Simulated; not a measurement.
# Timings for C4H6Se: r²SCAN and PBE0

C4H6Se (SMILES C=C(C)C=[Se]) has 11 atoms, and is taken here as neutral and with spin multiplicity 3, which need not be its ground state. A run at the PBE0/def2-TZVPD level (259 basis functions) needed 25 s, on 2 threads of an Intel Xeon at 2.7 GHz. Every run below took under a minute.

Neighbour distances: C–Se 1.78 Å, C–C 1.36 to 1.51 Å, C–H 1.09 to 1.10 Å. Single point, computed with an electronic-structure code. Settings: def2-TZVPD (259 functions); unrestricted. PBE0 took 25 s on 2 threads of an Intel Xeon at 2.7 GHz. Result: energy −2557.07648 hartree.

Another geometry was used too. Neighbour distances: C–Se 1.77 Å, C–C 1.34 to 1.50 Å, C–H 1.08 to 1.09 Å. Single point, computed with an electronic-structure code. Settings: def2-SVP (118 functions); unrestricted; no search from other starts. r²SCAN-D4 took 4.2 s on 2 threads of an Intel Xeon at 2.7 GHz. Result: energy −2556.99010 hartree.

The PBE0/def2-TZVPD run was launched with `dft run input.yaml --threads 2 --pin off --max-ram 4350MiB --events-out events.jsonl --progress --plain --runs-dir runs`.

Each time is the wall time of a single run on a shared host, where other jobs can slow it. The program was a development build of December 2026, and later builds may differ in speed. Unless noted, its times include a search for a lower state from other starts. Results belong to these settings; their convergence is not shown here.
